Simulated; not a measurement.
# What r²SCAN and CCSD(T) cost for C6H5NO2

C6H5NO2 (SMILES O=CN=C1C=CC(O)=C1) has 14 atoms, and is taken here as neutral and with spin multiplicity 1. A run at the CCSD(T)/def2-SVP level (151 basis functions) finished in 3.2 min, on 2 threads of an Intel Xeon at 2.5 GHz (Skylake/Cascade Lake). Every run below took under five minutes.

Neighbour distances include: C–O 1.21 to 1.33 Å, C–N 1.28 to 1.39 Å, C–C 1.34 to 1.50 Å, O–H 0.97 Å. Single points, computed with an electronic-structure code. Each one ran with 2 threads of an Intel Xeon at 2.5 GHz (Skylake/Cascade Lake).

| Method | Basis | Energy (hartree) | Correlation energy (hartree) | Wall time | Notes |
| --- | --- | --- | --- | --- | --- |
| MP2 | def2-TZVPP (349 functions) | −435.98918 | −1.58316 | 71 s | 9 frozen orbitals |
| CCSD(T) | def2-SVP (151 functions) | −435.28430 | −1.38173 | 3.2 min | 9 frozen orbitals |

No cost ratio is given, since the runs differ in settings.

Another geometry was used too. Neighbour distances include: C–O 1.20 to 1.34 Å, C–N 1.26 to 1.34 Å, C–C 1.33 to 1.49 Å, O–H 0.97 Å. Single point, computed with an electronic-structure code. Settings: def2-SVP (151 functions); no search from other starts. r²SCAN-D4 took 6.9 s on 2 threads of an Intel Xeon at 2.5 GHz (Skylake/Cascade Lake). Result: energy −436.22426 hartree, HOMO–LUMO gap 2.41 eV.

The CCSD(T)/def2-SVP run was launched with `dft run input.yaml --threads 2 --pin off --max-ram 5220MiB --events-out events.jsonl --progress --plain --runs-dir runs`.

Each time is the wall time of a single run on a host shared with other jobs, which makes it rough. The times of the program are those of a development build of December 2026. Unless noted, its times include a search for a lower state from other starts. Results belong to these settings; their convergence is not shown here.
